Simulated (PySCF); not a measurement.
Timings for C6H3ClO3: B97-D, PBE0 and more

C6H3ClO3 (SMILES C=CC1=C(Cl)C(=O)OC1=O) has 13 atoms, and is taken here as neutral and with spin multiplicity 1. An NMR calculation at the PBE0/pcSseg-1 level (192 basis functions) finished in 36 s in PySCF, on 1 thread of an Arm Neoverse V1. Every run below took under five minutes.

Neighbour distances: C–Cl 1.69 Å, C–O 1.19 to 1.38 Å, C–C 1.33 to 1.49 Å, C–H 1.08 Å. NMR calculations with field gradients and a triplet excitation, run with PySCF 2.14.0 (with in-house routines). Settings: density fitting. Each run used 1 thread of an Arm Neoverse V1.

Method  Basis                     Mean C shielding (ppm)  Mean H shielding (ppm)  HOMO–LUMO gap (eV)  Wall time
B97-D   6-311G** (206 functions)  44.1                    25.42                   2.73                56 s
PW91    cc-pVDZ (159 functions)   54.1                    24.93                   2.73                66 s
PBE0    pcSseg-1 (192 functions)  38.0                    24.68                   4.47                36 s

No ratio to B97-D/6-311G** is drawn for PBE0/pcSseg-1, since the runs differ in settings.

Times are wall-clock times, each measured once on a shared host, where other jobs can slow it. The results hold for the settings shown, and need not be converged.
